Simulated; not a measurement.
# What PBE and CCSDT(Q) cost for Ga2NH

Ga2NH has 4 atoms, and is taken here with a charge of +1 and with spin multiplicity 2. A run at the CCSDT(Q)/cc-pVDZ level (73 basis functions) needed 98 s, on 1 thread of an Arm Neoverse V1. Every run below took under five minutes.

Neighbour distances: Ga–N 1.89 Å, N–H 1.02 Å. Single points, computed with an electronic-structure code. Settings: cc-pVDZ (73 functions). Hardware for each run: 1 thread of an Arm Neoverse V1.

| Method | Energy (hartree) | Correlation energy (hartree) | Wall time | Notes |
| --- | --- | --- | --- | --- |
| PBE | −3904.10869 | – | 9.5 s | unrestricted |
| r²SCAN | −3904.68749 | – | 37 s | unrestricted |
| HF | −3901.24362 | – | 11 s | unrestricted |
| B3LYP | −3904.85393 | – | 6.5 s | unrestricted |
| PBE0 | −3904.17844 | – | 7.0 s | unrestricted |
| ωB97M-V | −3904.52454 | – | 30 s | unrestricted |
| B2PLYP | −3903.87026 | – | 11 s | 29 frozen orbitals; unrestricted |
| RPA@PBE | −3901.61672 | −0.42234 | 14 s | 29 frozen orbitals; unrestricted |
| MRCISD+Q(9,9) | −3901.51413 | – | 1.9 min | frozen core; restricted open-shell |
| CCSD(T) | −3901.51981 | −0.27619 | 36 s | 29 frozen orbitals; unrestricted |
| BCCD(T) | −3901.52008 | −0.27646 | 36 s | 29 frozen orbitals; unrestricted |
| CCSDT(Q) | −3901.52230 | −0.27867 | 98 s | 29 frozen orbitals; unrestricted |

No ratio to PBE is drawn for the higher levels, because of different settings or searches for a lower state. CCSDT(Q) lies 2.49 millihartree below CCSD(T).

The CCSDT(Q) run was launched with `dft run in.yaml --threads 1 --pin off --events-out ev --progress --plain --max-ram 2393MiB`.

Times are wall-clock times, each measured once on a host shared with other jobs, which makes it rough. The times of the program are those of a development build of December 2026. Unless noted, its times include a search for a lower state from other starts. The results hold for the settings shown, and need not be converged.
